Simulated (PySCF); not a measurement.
# The cost of calculations on SiH2OF3

SiH2OF3 has 7 atoms, and is taken here as neutral and with spin multiplicity 2. A run at the CCSD(T)/def2-SVP level (84 basis functions) took 1.8 min in PySCF, on 2 threads of an Intel Xeon Platinum 8259CL (Cascade Lake). Every run below took under five minutes.

Neighbour distances: Si–F 1.58 to 1.59 Å, Si–O 1.90 Å, Si–H 1.74 Å, O–H 0.97 Å. The geometry comes from a search for a transition state. Single points, computed with PySCF 2.14.0. Settings: unrestricted; density fitting. Each one ran with 2 threads of an Intel Xeon Platinum 8259CL (Cascade Lake).

| Method | Basis | Energy (hartree) | Correlation energy (hartree) | Dipole (D) | Wall time | Notes |
| --- | --- | --- | --- | --- | --- | --- |
| PBE-D4 | def2-TZVPP (194 functions) | −665.24806 | – | 2.87 | 26 s |  |
| SVWN5 | def2-TZVPP (194 functions) | −662.18216 | – | 2.95 | 14 s |  |
| r²SCAN-D4 | def2-TZVPP (194 functions) | −665.57872 | – | 2.95 | 42 s |  |
| B3LYP-D4 | def2-TZVPP (194 functions) | −665.77808 | – | 2.96 | 22 s |  |
| PBE0-D4 | def2-TZVPP (194 functions) | −665.26833 | – | 3.01 | 3.1 min |  |
| ωB97M-V | def2-TZVPP (194 functions) | −665.63923 | – | 2.93 | 92 s |  |
| PBE-QIDH | def2-TZVPP (194 functions) | −665.13864 | – | – | 2.2 min | 9 frozen orbitals |
| MP2 | def2-TZVPP (194 functions) | −664.69462 | −1.12017 | – | 59 s | 9 frozen orbitals |
| CCSD(T) | def2-SVP (84 functions) | −663.83939 | −0.87911 | – | 1.8 min | 9 frozen orbitals |

With matching settings and hardware, ωB97M-V/def2-TZVPP took about 3.6 times as long as PBE-D4/def2-TZVPP, PBE-QIDH/def2-TZVPP about 5.3 times and MP2/def2-TZVPP about 2.3 times. No ratio to PBE-D4/def2-TZVPP is drawn for CCSD(T)/def2-SVP, since the runs differ in settings.

The CCSD(T)/def2-SVP run was launched with `python input.py`.

Each time is the wall time of a single run on a shared host, where other jobs can slow it. Results belong to these settings; their convergence is not shown here.
